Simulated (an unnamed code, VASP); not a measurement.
# Timings for B3Sb2P: PBE, HSE06 and more

The system is a crystal of composition B3Sb2P. A run at the HSE06 level (6 atoms, 6×6×6 k mesh) needed 4.5 min in the unnamed code, on 4 threads of an Arm Neoverse V1.

Cell: 6 atoms, space group I-4m2, edges of 7.972 Å, angles of 154.4°, 154.4° and 36.6°, 15.77 Å³ per atom. Single points with forces, stress and bands on a path, run with the unnamed code. Settings: no spin polarisation. Each run used 4 threads of an Arm Neoverse V1.

| Method | Basis | k mesh | Gap (eV) | Pressure (GPa) | Largest force (eV/Å) | Wall time | Notes |
| --- | --- | --- | --- | --- | --- | --- | --- |
| PBE | PAW, 420 eV | 10×10×10 | 0.33 | 1.3 | 0.107 | 11 s |  |
| r²SCAN | PAW, 500 eV | 10×10×10 | 0.42 | 0.0 | 0.002 | 21 s |  |
| HSE06 | PAW, 420 eV | 6×6×6 | 0.92 | −1.5 | 0.032 | 4.5 min |  |
| PBE0 | PAW, 420 eV | 6×6×6 | 1.59 | −1.6 | 0.044 | 5.1 min | also fields on a grid |

No ratio to PBE is drawn for r²SCAN, HSE06 or PBE0, since the runs differ in settings.

Starting cell: 6 atoms, space group I-4m2, edges of 8.001 Å, angles of 154.4°, 154.4° and 36.6°, 15.94 Å³ per atom. Relaxation of cell and atoms, computed with VASP 6.6.1. Settings: plane waves to 550 eV with PAW (B, P, Sb); a 10×10×10 k mesh; no spin polarisation; r²SCAN. Result: relaxed volume 15.81 Å³/atom, gap 0.41 eV.

r²SCAN includes a first relaxation with PBE.

The HSE06 run was launched with `dft run input.yaml --threads 4 --pin off --max-ram 6451MiB --backend cpu --events-out ev --progress --plain --runs-dir out`.

Times are wall-clock times, each measured once on a host shared with other jobs, which makes it rough. The unnamed code was a development build of December 2026, and later builds may differ in speed. Gaps are read on the k mesh, which can miss the band edges. Results belong to these settings; their convergence is not shown here.
